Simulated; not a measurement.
# C4H5FN2Si: results and run times by method

C4H5FN2Si (SMILES N#CC1[SiH2]N=CC1F) has 13 atoms, and is taken here as neutral and with spin multiplicity 1. A run at the CCSD(T)/def2-SVP level (141 basis functions) finished in 32 s, on 4 threads of an Arm Neoverse V1. Every run below took under a minute.

Neighbour distances include: Si–N 1.79 Å, Si–C 1.94 Å, C–F 1.38 Å, C–N 1.17 to 1.28 Å. Single points, computed with an electronic-structure code. Each one ran with 4 threads of an Arm Neoverse V1.

| Method | Basis | Energy (hartree) | Correlation energy (hartree) | Wall time | Notes |
| --- | --- | --- | --- | --- | --- |
| MP2 | def2-TZVPP (329 functions) | −653.16787 | −1.37714 | 12 s | 12 frozen orbitals |
| CCSD(T) | def2-SVP (141 functions) | −652.45675 | −1.19884 | 32 s | 12 frozen orbitals |

No ratio is drawn from the two times, since the runs differ in settings.

Another geometry was used too. Neighbour distances include: Si–N 1.75 Å, Si–C 1.94 Å, C–F 1.38 Å, C–N 1.14 to 1.26 Å. Single point, computed with an electronic-structure code. Settings: def2-SVP (141 functions); no search from other starts. r²SCAN-D4 took 2.1 s on 4 threads of an Arm Neoverse V1. Result: energy −653.65272 hartree.

The CCSD(T)/def2-SVP run was launched with `dft run input.yaml --threads 4 --pin off --max-ram 7830MiB --events-out events.jsonl --progress --plain --runs-dir runs`.

Each time is the wall time of a single run on a shared host, where other jobs can slow it. The times of the program are those of a development build of December 2026. Unless noted, its times include a search for a lower state from other starts. The results hold for the settings shown, and need not be converged.
